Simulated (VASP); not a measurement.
# How long does r²SCAN take for C20PH11?

The system is a slab of composition C20PH11. A run at the r²SCAN-D3(BJ) level (32 atoms, 2×2×1 k mesh) finished in 11 min in VASP, with 1 MPI rank on an AMD EPYC (Zen 5).

Cell: 32 atoms, edges of 5.049, 5.049 and 16.165 Å, angles of 90°. Single point with forces, stress and fields on a grid, computed with VASP 6.6.1. Settings: plane waves to 520 eV with PAW (C, H, P); a 2×2×1 k mesh; no spin polarisation. PBEsol took 4.3 min with 1 MPI rank on an Intel Xeon. Result: gap 1.04 eV, largest force 8.957 eV/Å.

The forces show that the atoms are well away from equilibrium.

Cell: 32 atoms, edges of 5.049, 5.049 and 16.165 Å, angles of 90°. Its atoms' positions may differ from those above. Single point with forces and stress, run with VASP 6.6.1. Settings: plane waves to 580 eV with PAW (C, H, P); a 2×2×1 k mesh; no spin polarisation. r²SCAN-D3(BJ) took 11 min with 1 MPI rank on an AMD EPYC (Zen 5). Result: gap 0.71 eV, largest force 9.147 eV/Å.

The forces show that the atoms are well away from equilibrium. The time of r²SCAN-D3(BJ) includes a first step with PBE, which took 3.6 min.

Each step of the r²SCAN-D3(BJ) run was launched with `mpirun -np 1 vasp_std > vasp.out`.

Each time is the wall time of a single run on a host shared with other jobs, which makes it rough. Gaps lie between the cell's highest filled and lowest empty level on the k mesh. The results hold for the settings shown, and need not be converged.
